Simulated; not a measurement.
# YN2H4Cl at 2 levels of theory: results, times and hardware

YN2H4Cl (SMILES [NH2][Y]([NH2])[Cl]) has 8 atoms, and is taken here as neutral and with spin multiplicity 3, which need not be its ground state. A run at the PBE0/def2-TZVPD level (196 basis functions) finished in 13 s, on 2 threads of an Intel Xeon Platinum 8488C (Sapphire Rapids). Every run below took under a minute.

Neighbour distances: Y–Cl 2.49 Å, Y–N 2.13 Å, N–H 1.02 Å. Single point, computed with an electronic-structure code. Settings: def2-TZVPD (196 functions); unrestricted; core potential. PBE0 took 13 s on 2 threads of an Intel Xeon Platinum 8488C (Sapphire Rapids). Result: energy −610.23214 hartree.

Another geometry was used too. Neighbour distances: Y–Cl 2.41 Å, Y–N 2.08 Å, N–H 1.02 Å. Single point, run with an electronic-structure code. Settings: def2-SVP (97 functions); unrestricted; no search from other starts; core potential. r²SCAN-D4 took 3.3 s on 2 threads of an Intel Xeon Platinum 8488C (Sapphire Rapids). Result: energy −610.15488 hartree.

The PBE0/def2-TZVPD run was launched with `dft run input.yaml --threads 2 --pin off --max-ram 5220MiB --events-out events.jsonl --progress --plain --runs-dir runs`.

Times are wall-clock times, each measured once on a host shared with other jobs, which makes it rough. The times of the program are those of a development build of December 2026. Unless noted, its times include a search for a lower state from other starts. The results hold for the settings shown, and need not be converged.
